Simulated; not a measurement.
# How long does PBE0 take for C3H10S2Si?

C3H10S2Si (SMILES C[SiH](C)SCS) has 16 atoms, and is taken here as neutral and with spin multiplicity 1. A geometry optimisation at the PBE0/6-31G* level (122 basis functions) finished in 80 s, on 2 threads of an Arm Neoverse N1. Every run below took under five minutes.

Neighbour distances at the start include: Si–S 2.08 Å, C–S 1.78 to 1.82 Å, Si–C 1.85 to 1.88 Å, S–H 1.33 Å. Geometry optimisations, computed with an electronic-structure code.

| Method | Basis | Energy (hartree) | Dipole (D) | Wall time | Hardware | Notes |
| --- | --- | --- | --- | --- | --- | --- |
| BHLYP | 6-31G (86 functions) | −1205.97811 | 3.76 | 2.9 min | 1 thread, Arm Neoverse N1 |  |
| PBE0 | 6-31G* (122 functions) | −1205.65028 | 2.80 | 80 s | 2 threads, Arm Neoverse N1 | no search from other starts |

No ratio is drawn from the two times, since the runs differ in hardware and settings.

The PBE0/6-31G* run was launched with `dft run input.yaml --threads 2 --pin off --max-ram 3072MiB --backend cpu --events-out ev --progress --plain --runs-dir out`.

Times are wall-clock times, each measured once on a shared host, where other jobs can slow it. The times of the program are those of a development build of December 2026. Unless noted, its times include a search for a lower state from other starts. The results hold for the settings shown, and need not be converged.
